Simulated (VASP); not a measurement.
# What PBEsol and r²SCAN cost for CuPb

The system is a periodic cell of composition CuPb. A run at the r²SCAN level (2 atoms, 6×6×6 k mesh) finished in 3.4 min in VASP, with 1 MPI rank on an Intel Xeon. Every run below took under five minutes.

Cell: 2 atoms, edges of 3.695 Å, angles of 60°, 17.84 Å³ per atom. Single points with forces and stress, computed with VASP 6.6.1. Settings: a 6×6×6 k mesh; no spin polarisation. Hardware for each run: 1 MPI rank on an Intel Xeon.

| Method | Basis | Gap (eV) | Pressure (GPa) | Largest force (eV/Å) | Wall time |
| --- | --- | --- | --- | --- | --- |
| PBEsol | PAW (Cu, Pb_d), 600 eV | none | 17.0 | 0.499 | 67 s |
| r²SCAN | PAW (Cu, Pb_d), 660 eV | none | 20.0 | 0.513 | 3.4 min |

No ratio is drawn from the two times, since the runs differ in settings. The time of r²SCAN includes a first step with PBE, which took 50 s.

Each step of the r²SCAN run was launched with `mpirun -np 1 vasp_std > vasp.out`.

Times are wall-clock times, each measured once on a shared host, where other jobs can slow it. Results belong to these settings; their convergence is not shown here.
